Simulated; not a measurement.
# C7H5F3O2OsP: results and run times by method

C7H5F3O2OsP has 19 atoms, and is taken here with a charge of +2 and with spin multiplicity 2. A run at the PBE0-D4/def2-SVP level (243 basis functions) took 49 s, on 6 threads of an Intel Xeon at 2.5 GHz. Every run below took under a minute.

Neighbour distances include: Os–P 2.26 Å, Os–C 1.92 to 2.30 Å, P–F 1.58 to 1.59 Å, C–O 1.15 Å. Single points, computed with an electronic-structure code. Settings: def2-SVP (243 functions); unrestricted; no search from other starts; core potential. Each run used 6 threads of an Intel Xeon at 2.5 GHz.

| Method | Energy (hartree) | Wall time | Notes |
| --- | --- | --- | --- |
| PBE-D4 | −1149.76063 | 14 s | started from an earlier run |
| r²SCAN-D4 | −1150.26910 | 35 s | started from an earlier run |
| PBE0-D4 | −1149.70837 | 49 s |  |

No ratio to PBE-D4 is drawn for r²SCAN-D4 or PBE0-D4, because of different settings or a start from an earlier run.

The PBE0-D4 run was launched with `dft run in.yaml --threads 6 --pin off --events-out ev --progress --plain --max-ram 7833MiB`.

Each time is the wall time of a single run on a host shared with other jobs, which makes it rough. The program was a development build of December 2026, and later builds may differ in speed. Results belong to these settings; their convergence is not shown here.
